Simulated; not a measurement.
# Timings for Zn63S63Cl: PBE, HSE06 and more

The system is a supercell of composition Zn63S63Cl with a charge of −1 per cell. A run at the HSE06 level (127 atoms, 1×1×1 shifted k mesh) took 91 s, on one NVIDIA H100 GPU and 4 threads of an AMD EPYC 7R13 (Zen 3), building on an earlier run. Every run below took under five minutes.

Cell: 127 atoms, edges of 15.397 Å, angles of 60°, 20.32 Å³ per atom. Single points with forces, run with an electronic-structure code. Settings: a 1×1×1 shifted k mesh; no spin polarisation. Each run used one NVIDIA H100 GPU and 4 threads of an AMD EPYC 7R13 (Zen 3).
- PBE (plane waves to 420 eV with PAW (an earlier set); started from an earlier run): 6.4 s; gap 2.09 eV, largest force 0.035 eV/Å
- r²SCAN (plane waves to 500 eV with PAW (an earlier set)): 15 s; gap 2.58 eV, largest force 0.182 eV/Å
- HSE06 (plane waves to 420 eV with PAW (an earlier set); started from an earlier run; also populations and analysis of states): 91 s; gap 3.25 eV, largest force 0.126 eV/Å

No ratio to PBE is drawn for r²SCAN or HSE06, since the runs differ in settings. The gap is 1.16 eV wider with HSE06 than with PBE.

Times are wall-clock times, each measured once on a shared host, where other jobs can slow it. Other jobs may have used the GPU too. The times of the program are those of a development build of December 2026. Gaps lie between the cell's highest filled and lowest empty level on the k mesh. The results hold for the settings shown, and need not be converged.
